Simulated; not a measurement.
The cost of calculations on C4H6BFSi

C4H6BFSi (SMILES BC1=CC(F)=C[SiH2]1) has 13 atoms, and is taken here as neutral and with spin multiplicity 1. A run at the r²SCAN-D4/def2-SVP level (132 basis functions) finished in 7.9 s, on 2 threads of an Intel Xeon at 2.5 GHz (Skylake/Cascade Lake).

Neighbour distances include: Si–C 1.89 to 1.90 Å, C–F 1.35 Å, C–C 1.34 to 1.45 Å, B–C 1.53 Å. Single points, computed with an electronic-structure code. Each run used 2 threads of an Intel Xeon at 2.5 GHz (Skylake/Cascade Lake).

Method     Basis                     Energy (hartree)  HOMO–LUMO gap (eV)  Wall time  Notes
r²SCAN-D4  def2-SVP (132 functions)  −569.67888        3.05                7.9 s      no search from other starts
HF         STO-3G (45 functions)     −561.07679        –                   2.2 s

No ratio is drawn from the two times, since the runs differ in settings. A busy host probably lengthened the run of HF/STO-3G.

The r²SCAN-D4/def2-SVP run was launched with:
    dft run input.yaml --threads 2 --pin off --max-ram 5220MiB --events-out events.jsonl --progress --plain --runs-dir runs

Times are wall-clock times, each measured once on a shared host, where other jobs can slow it. The program was a development build of December 2026, and later builds may differ in speed. Unless noted, its times include a search for a lower state from other starts. The results hold for the settings shown, and need not be converged.
